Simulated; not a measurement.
# Timings for WN2: PBE, RPA@PBE and more

WN2 has 3 atoms, and is taken here as neutral and with spin multiplicity 7, which need not be its ground state. A run at the RPA@PBE/def2-SVP level (60 basis functions) needed 9.0 s, on 1 thread of an AMD EPYC 7R13 (Zen 3). Every run below took under five minutes.

Neighbour distances: W–N 1.85 Å. Single points, run with an electronic-structure code. Settings: def2-SVP (60 functions); unrestricted; core potential. Each one ran with 1 thread of an AMD EPYC 7R13 (Zen 3).

| Method | Energy (hartree) | Correlation energy (hartree) | Wall time | Notes |
| --- | --- | --- | --- | --- |
| PBE | −176.17296 | – | 7.5 s |  |
| r²SCAN | −176.22732 | – | 4.9 s |  |
| HF | −174.98967 | – | 4.0 s |  |
| B3LYP | −176.25478 | – | 2.8 s |  |
| PBE0 | −176.09114 | – | 5.5 s |  |
| ωB97M-V | −176.07436 | – | 63 s |  |
| B2PLYP | −175.91799 | – | 26 s | 6 frozen orbitals |
| RPA@PBE | −175.61177 | −0.73911 | 9.0 s | 6 frozen orbitals |

No ratio to PBE is drawn for the higher levels, because of searches for a lower state. ⟨S²⟩ of the unrestricted determinant reaches 12.41, against 12.00 for a pure spin state.

The RPA@PBE run was launched with `dft run in.yaml --threads 1 --pin off --events-out ev --progress --plain --max-ram 4096MiB --backend cpu`.

Each time is the wall time of a single run on a host shared with other jobs, which makes it rough. The times of the program are those of a development build of December 2026. Unless noted, its times include a search for a lower state from other starts. The results hold for the settings shown, and need not be converged.
